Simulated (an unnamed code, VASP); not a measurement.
# NaHgH3: results and run times by method

The system is a crystal of composition NaHgH3. A run at the r²SCAN level (10 atoms, 12×12×8 k mesh) took 13 min in VASP, with 1 MPI rank on an Intel Xeon (Emerald Rapids).

Cell: 10 atoms, space group P6_3/mmc, edges of 5.093, 5.093 and 6.081 Å, angles of 90°, 90° and 120°, 13.66 Å³ per atom. Single points with forces and stress, computed with VASP 6.6.1. Settings: a 12×12×8 k mesh; no spin polarisation.

| Method | Basis | Gap (eV) | Pressure (GPa) | Largest force (eV/Å) | Wall time | Hardware |
| --- | --- | --- | --- | --- | --- | --- |
| PBE | PAW (H, Hg, Na_pv), 500 eV | none | 0.1 | 0.021 | 4.6 min | 1 MPI rank, AMD EPYC (Zen 5) |
| r²SCAN | PAW (H, Hg, Na_pv), 550 eV | none | −1.2 | 0.032 | 13 min | 1 MPI rank, Intel Xeon (Emerald Rapids) |

No ratio is drawn from the two times, since the runs differ in hardware and settings. The time of r²SCAN includes a first step with PBE, which took 3.3 min.

Starting cell: 10 atoms, space group P6_3/mmc, edges of 5.038, 5.038 and 5.892 Å, angles of 90°, 90° and 120°, 12.95 Å³ per atom. Relaxation of cell and atoms, computed with the unnamed code. Further output: fields on a grid. Settings: plane waves to 500 eV with PAW; a 6×6×4 k mesh; no spin polarisation; r²SCAN+rVV10. Result: relaxed volume 12.77 Å³/atom, no gap.

Each step of the r²SCAN run was launched with `mpirun -np 1 vasp_std > vasp.out`.

Each time is the wall time of a single run on a shared host, where other jobs can slow it. The unnamed code was a development build of December 2026. Results belong to these settings; their convergence is not shown here.
